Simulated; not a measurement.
# Timings for RbAuTe: PBE, HSE06 and more

The system is a crystal of composition RbAuTe. A run at the HSE06 level (6 atoms, 6×6×2 k mesh) finished in 89 s, on one NVIDIA H100 GPU and 2 threads of an AMD EPYC 7R13 (Zen 3).

Cell: 6 atoms, space group P6_3/mmc, edges of 4.737, 4.737 and 10.468 Å, angles of 90°, 90° and 120°, 33.91 Å³ per atom. Single points with forces and stress, run with an electronic-structure code. Settings: no spin polarisation.
- PBE (plane waves to 420 eV with PAW; 6×6×4 mesh; also bands on a path): 16 s on 2 threads of an AMD EPYC 7R13 (Zen 3); no gap, pressure 1.1 GPa
- r²SCAN (plane waves to 500 eV with PAW; 6×6×4 mesh; also bands on a path): 15 s on 2 threads of an AMD EPYC 7R13 (Zen 3); no gap, pressure 0.0 GPa
- HSE06 (plane waves to 420 eV with PAW; 6×6×2 mesh; also bands on a path): 89 s on one NVIDIA H100 GPU and 2 threads of an AMD EPYC 7R13 (Zen 3); no gap, pressure 0.1 GPa
- PBE0 (plane waves to 420 eV with PAW; 6×6×2 mesh): 55 s on one NVIDIA H100 GPU and 2 threads of an AMD EPYC 7R13 (Zen 3); gap 0.56 eV, pressure 0.1 GPa

No ratio to PBE is drawn for r²SCAN, HSE06 or PBE0, since the runs differ in hardware or settings.

Starting cell: 6 atoms, space group P6_3/mmc, edges of 4.779, 4.779 and 10.710 Å, angles of 90°, 90° and 120°, 35.30 Å³ per atom. Relaxations of cell and atoms, run with an electronic-structure code. Further output: fields on a grid. Settings: a 6×6×2 k mesh; no spin polarisation. Hardware for each run: 2 threads of an AMD EPYC 7R13 (Zen 3).
- PBEsol (plane waves to 420 eV with PAW): 23 s; relaxed volume 32.92 Å³/atom, no gap
- r²SCAN (plane waves to 500 eV with PAW): 53 s; relaxed volume 33.91 Å³/atom, no gap

No ratio is drawn from the two times, since the runs differ in settings.

The r²SCAN (relaxation) run was launched with `dft run input.yaml --threads 2 --pin off --max-ram 29491MiB --backend cpu --events-out ev --progress --plain --runs-dir out`.

Each time is the wall time of a single run on a host shared with other jobs, which makes it rough. Other jobs may have used the GPU too. The times of the program are those of a development build of December 2026. Gaps are read on the k mesh, which can miss the band edges. The results hold for the settings shown, and need not be converged.
